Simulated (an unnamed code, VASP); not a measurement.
# The cost of calculations on MgZn2O3

The system is a crystal of composition MgZn2O3. A run at the HSE06 level (6 atoms, 6×6×2 k mesh) finished in 11 s in the unnamed code, on 4 threads of an Intel Xeon 6975P-C (Granite Rapids).

Cell: 6 atoms, space group P-3m1, edges of 3.006, 3.006 and 7.343 Å, angles of 90°, 90° and 120°, 9.58 Å³ per atom. Single points with forces and stress, run with the unnamed code. Settings: no spin polarisation. Each run used 4 threads of an Intel Xeon 6975P-C (Granite Rapids).

| Method | Basis | k mesh | Gap (eV) | Pressure (GPa) | Largest force (eV/Å) | Wall time | Notes |
| --- | --- | --- | --- | --- | --- | --- | --- |
| PBE | PAW, 420 eV | 12×12×4 | 1.97 | 7.2 | 0.123 | 1.8 s | also bands on a path and fields on a grid |
| r²SCAN | PAW, 500 eV | 6×6×2 | 2.62 | 0.0 | 0.002 | 1.2 s | also fields on a grid |
| HSE06 | PAW, 420 eV | 6×6×2 | 3.76 | 0.5 | 0.029 | 11 s |  |
| LC-ωPBE | PAW, 420 eV | 6×6×2 | 9.11 | −2.2 | 0.158 | 13 s |  |
| PBE0 | PAW, 420 eV | 6×6×2 | 4.48 | 0.4 | 0.029 | 21 s | also bands on a path and fields on a grid |

No ratio to PBE is drawn for the higher levels, since the runs differ in settings.

Starting cell: 6 atoms, space group P-3m1, edges of 3.048, 3.048 and 7.438 Å, angles of 90°, 90° and 120°, 9.97 Å³ per atom. Relaxations of cell and atoms, computed with VASP 6.6.1. Settings: plane waves to 600 eV with PAW (Mg, O, Zn); a 12×12×4 k mesh; no spin polarisation.

| Method | Relaxed volume (Å³/atom) | Gap (eV) |
| --- | --- | --- |
| LDA | 9.22 | 2.15 |
| r²SCAN | 9.58 | 2.59 |

The cell relaxes to 9.58 Å³ per atom with r²SCAN, against 9.22 with LDA.

The HSE06 run was launched with `dft run input.yaml --threads 4 --pin off --max-ram 4608MiB --backend cpu --events-out ev --progress --plain --runs-dir out`.

Times are wall-clock times, each measured once on a host shared with other jobs, which makes it rough. The times of the unnamed code are those of a development build of December 2026. Gaps are read on the k mesh, which can miss the band edges. Results belong to these settings; their convergence is not shown here.
